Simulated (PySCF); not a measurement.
# C9H6OS2: results and run times by method

C9H6OS2 (SMILES C#Cc1csc2c(OC)csc12) has 18 atoms, and is taken here as neutral and with spin multiplicity 1. A run at the B3LYP/def2-SVP level (206 basis functions) needed 21 s in PySCF, on 1 thread of an Arm Neoverse V2.

Neighbour distances: C–S 1.72 to 1.74 Å, C–O 1.36 to 1.41 Å, C–C 1.20 to 1.42 Å, C–H 1.05 to 1.09 Å. NMR calculation, computed with PySCF 2.14.0 (with in-house routines). Settings: pcSseg-1 (248 functions); density fitting; continuum solvent, tetrahydrofuran. mPW1PW91 took 56 s on 1 thread of an Arm Neoverse V2. Result: mean C shielding 70.1 ppm, mean H shielding 26.53 ppm, HOMO–LUMO gap 4.77 eV.

The geometry is the same as above. Single point, run with PySCF 2.14.0 (with in-house routines). Settings: def2-SVP (206 functions); density fitting; continuum solvent, tetrahydrofuran. B3LYP took 21 s on 1 thread of an Arm Neoverse V2. Result: energy −1217.54702 hartree, HOMO–LUMO gap 4.43 eV, dipole 2.17 D.

Each time is the wall time of a single run on a shared host, where other jobs can slow it. The results hold for the settings shown, and need not be converged.
